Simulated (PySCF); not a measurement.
What ωB97X and PBE0 cost for C3H5AlFO

C3H5AlFO has 11 atoms, and is taken here with a charge of +1 and with spin multiplicity 1. An NMR calculation at the PBE0/pcSseg-1 level (134 basis functions) needed 7.4 s in PySCF, on 1 thread of an Arm Neoverse V2.

Neighbour distances include: Al–O 2.07 Å, C–F 1.41 Å, C–O 1.45 Å, C–C 1.47 to 1.50 Å. NMR calculation, run with PySCF 2.14.0 (with in-house routines). Settings: pcSseg-1 (134 functions); density fitting. PBE0 took 7.4 s on 1 thread of an Arm Neoverse V2. Result: mean C shielding 113.3 ppm, mean H shielding 26.63 ppm, HOMO–LUMO gap 5.86 eV.

The geometry is the same as above. Single point with fields on a grid, computed with PySCF 2.14.0 (with in-house routines). Settings: def2-TZVP (222 functions); density fitting. ωB97X-D3(BJ) took 12 s on 1 thread of an Arm Neoverse V2. Result: energy −534.75965 hartree, HOMO–LUMO gap 10.04 eV.

Each time is the wall time of a single run on a shared host, where other jobs can slow it. Results belong to these settings; their convergence is not shown here.
